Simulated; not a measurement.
# C34H26S8Si2 at 3 levels of theory: results, times and hardware

C34H26S8Si2 (SMILES C[Si](C)(C)C#Cc1cc2sc(-c3cc4sc(-c5cc6sc(-c7cc8sc(C#C[Si](C)(C)C)cc8s7)cc6s5)cc4s3)cc2s1) has 70 atoms, and is taken here as neutral and with spin multiplicity 1. A run at the PBE0-D4/def2-SVP level (786 basis functions) needed 10 s, on one NVIDIA H100 GPU and 4 threads of an AMD EPYC 7R13 (Zen 3), building on an earlier run. Every run below took under a minute.

Neighbour distances: C–S 1.74 to 1.78 Å, Si–C 1.85 to 1.89 Å, C–C 1.24 to 1.44 Å, C–H 1.10 to 1.11 Å. Single points, run with an electronic-structure code. Settings: def2-SVP (786 functions); no search from other starts; density fitting; started from an earlier run. Each one ran with one NVIDIA H100 GPU and 4 threads of an AMD EPYC 7R13 (Zen 3).
- PBE-D4: 6.5 s; energy −5070.48713 hartree, HOMO–LUMO gap 1.48 eV
- r²SCAN-D4: 6.5 s; energy −5072.70221 hartree, HOMO–LUMO gap 1.58 eV
- PBE0-D4 (also forces): 10 s; energy −5070.88204 hartree, HOMO–LUMO gap 2.65 eV, dipole 0.03 D

No ratio to PBE-D4 is drawn for r²SCAN-D4 or PBE0-D4, because of different settings or a start from an earlier run.

The PBE0-D4 run was launched with `dft run in.yaml --threads 4 --pin off --events-out ev --progress --plain --max-ram 66560MiB --backend cuda --devices 0, --max-vram 37GiB`.

Times are wall-clock times, each measured once on a host shared with other jobs, which makes it rough. Other jobs may have used the GPU too. The program was a development build of December 2026, and later builds may differ in speed. Results belong to these settings; their convergence is not shown here.
